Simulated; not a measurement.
# Ge2NH at 2 levels of theory: results, times and hardware

Ge2NH has 4 atoms, and is taken here with a charge of +1 and with spin multiplicity 2. A run at the CCSD(T)/cc-pVDZ level (73 basis functions) needed 85 s, on 1 thread of an Arm Neoverse V2.

Neighbour distances: Ge–Ge 2.45 Å, Ge–N 1.65 Å, Ge–H 1.59 Å. Single points, computed with an electronic-structure code. Settings: cc-pVDZ (73 functions). Each one ran with 1 thread of an Arm Neoverse V2.

| Method | Energy (hartree) | Correlation energy (hartree) | Wall time | Notes |
| --- | --- | --- | --- | --- |
| HF | −4205.30909 | – | 27 s | unrestricted |
| CCSD(T) | −4205.61849 | −0.33587 | 85 s | 29 frozen orbitals; restricted open-shell; also forces |

No cost ratio is given, since the runs differ in settings. ⟨S²⟩ of the unrestricted determinant reaches 1.42, against 0.75 for a pure spin state.

The CCSD(T) run was launched with `dft run in.yaml --threads 1 --pin off --events-out ev --progress --plain --max-ram 2393MiB`.

Each time is the wall time of a single run on a host shared with other jobs, which makes it rough. The times of the program are those of a development build of December 2026. Unless noted, its times include a search for a lower state from other starts. The results hold for the settings shown, and need not be converged.
